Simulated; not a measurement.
# How long does r²SCAN take for BaCa3?

The system is a crystal of composition BaCa3. A run at the r²SCAN level (4 atoms, 8×8×8 k mesh) took 56 s, on 1 thread of an Intel Xeon Platinum 8488C (Sapphire Rapids). Every run below took under a minute.

Cell: 4 atoms, space group Pm-3m, edges of 5.738 Å, angles of 90°, 47.22 Å³ per atom. Single points with forces, stress, bands on a path, DOS, Bader charges and populations, computed with an electronic-structure code. Settings: an 8×8×8 k mesh; no spin polarisation. Each one ran with 1 thread of an Intel Xeon Platinum 8488C (Sapphire Rapids).
- PBE (plane waves to 420 eV with PAW): 34 s; no gap, pressure 0.0 GPa
- r²SCAN (plane waves to 500 eV with PAW): 56 s; no gap, pressure 0.4 GPa

No ratio is drawn from the two times, since the runs differ in settings.

The r²SCAN run was launched with `dft run input.yaml --threads 1 --pin off --max-ram 2048MiB --backend cpu --events-out ev --progress --plain --runs-dir out`.

Each time is the wall time of a single run on a host shared with other jobs, which makes it rough. The times of the program are those of a development build of December 2026. Results belong to these settings; their convergence is not shown here.
